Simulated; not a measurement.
# The cost of calculations on Sc2RuZn

The system is a crystal of composition Sc2RuZn. A relaxation of cell and atoms at the r²SCAN level (4 atoms, 12×12×12 k mesh) needed 88 s, on 1 thread of an Arm Neoverse V1. Every run below took under five minutes.

Starting cell: 4 atoms, space group Fm-3m, edges of 4.607 Å, angles of 60°, 17.29 Å³ per atom. Relaxations of cell and atoms, run with an electronic-structure code. Settings: a 12×12×12 k mesh; no spin polarisation. Each run used 1 thread of an Arm Neoverse V1.

| Method | Basis | Relaxed volume (Å³/atom) | Gap (eV) | Wall time |
| --- | --- | --- | --- | --- |
| PBE | PAW, 420 eV | 17.49 | none | 46 s |
| r²SCAN | PAW, 500 eV | 17.20 | none | 88 s |

No ratio is drawn from the two times, since the runs differ in settings.

The r²SCAN run was launched with `dft run input.yaml --threads 1 --pin off --max-ram 2560MiB --backend cpu --events-out ev --progress --plain --runs-dir out`.

Times are wall-clock times, each measured once on a host shared with other jobs, which makes it rough. The times of the program are those of a development build of December 2026. The results hold for the settings shown, and need not be converged.
